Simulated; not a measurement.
# How long does CCSD(T) take for BSiNH5OBr?

BSiNH5OBr (SMILES NB(Br)O[SiH3]) has 10 atoms, and is taken here as neutral and with spin multiplicity 1. A run at the CCSD(T)/def2-TZVPP level (253 basis functions) needed 4.7 min, on 4 threads of an Arm Neoverse V1. Every run below took under five minutes.

Neighbour distances include: B–Br 1.96 Å, Si–O 1.65 Å, B–O 1.35 Å, B–N 1.39 Å. Single points, run with an electronic-structure code. Each run used 4 threads of an Arm Neoverse V1.

| Method | Basis | Energy (hartree) | Correlation energy (hartree) | HOMO–LUMO gap (eV) | Dipole (D) | Wall time | Notes |
| --- | --- | --- | --- | --- | --- | --- | --- |
| LDA | def2-TZVPP (253 functions) | −3015.72654 | – | 5.93 | – | 1.4 s |  |
| BLYP-D4 | def2-TZVPP (253 functions) | −3021.72715 | – | 5.97 | – | 2.8 s |  |
| B97M-V | def2-TZVPP (253 functions) | −3021.17963 | – | 6.58 | – | 11 s |  |
| r²SCAN-D4 | def2-TZVPP (253 functions) | −3021.61295 | – | 6.81 | 2.06 | 6.5 s | also forces |
| BHLYP-D4 | def2-TZVPP (253 functions) | −3021.66441 | – | 10.17 | – | 4.3 s |  |
| HSE06-D4 | def2-TZVPP (253 functions) | −3021.12960 | – | 7.43 | – | 4.3 s |  |
| PBE0-D4 | def2-TZVPP (253 functions) | −3021.14035 | – | 8.20 | – | 4.2 s |  |
| B2PLYP | def2-TZVPP (253 functions) | −3021.11752 | – | – | – | 7.5 s | 17 frozen orbitals |
| MP2 | def2-QZVPP (480 functions) | −3019.90368 | −1.31031 | – | – | 38 s | 17 frozen orbitals |
| RPA@PBE | def2-TZVPP (253 functions) | −3019.96674 | −1.50446 | – | – | 7.0 s | 17 frozen orbitals |
| CCSD(T) | def2-TZVPP (253 functions) | −3019.53877 | −1.01167 | – | – | 4.7 min | 17 frozen orbitals |

On like hardware and at like settings, B2PLYP/def2-TZVPP took about 5.2 times as long as LDA/def2-TZVPP, RPA@PBE/def2-TZVPP about 4.8 times and CCSD(T)/def2-TZVPP about 190 times. No ratio to LDA/def2-TZVPP is drawn for r²SCAN-D4/def2-TZVPP or MP2/def2-QZVPP, since the runs differ in settings.

The CCSD(T)/def2-TZVPP run was launched with `dft run in.yaml --threads 4 --pin off --events-out ev --progress --plain --max-ram 10444MiB`.

Each time is the wall time of a single run on a host shared with other jobs, which makes it rough. The times of the program are those of a development build of December 2026. Unless noted, its times include a search for a lower state from other starts. Results belong to these settings; their convergence is not shown here.
